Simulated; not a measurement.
# The cost of calculations on RbHgBr3

The system is a crystal of composition RbHgBr3. A run at the HSE06 level (5 atoms, 2×2×2 k mesh) needed 19 s, on 4 threads of an Arm Neoverse V2. Every run below took under a minute.

Cell: 5 atoms, space group Pm-3m, edges of 5.565 Å, angles of 90°, 34.48 Å³ per atom. Single points with forces and stress, run with an electronic-structure code. Settings: plane waves to 420 eV with PAW; no spin polarisation. Each one ran with 4 threads of an Arm Neoverse V2.
- PBEsol (4×4×4 mesh): 0.95 s; no gap, pressure −0.8 GPa
- HSE06 (2×2×2 mesh; also fields on a grid): 19 s; no gap, pressure 0.2 GPa

No ratio is drawn from the two times, since the runs differ in settings.

The HSE06 run was launched with `dft run input.yaml --threads 4 --pin off --max-ram 4608MiB --backend cpu --events-out ev --progress --plain --runs-dir out`.

Each time is the wall time of a single run on a host shared with other jobs, which makes it rough. The program was a development build of December 2026, and later builds may differ in speed. The 2×2×2 mesh is coarse, and a denser one would cost more. Results belong to these settings; their convergence is not shown here.
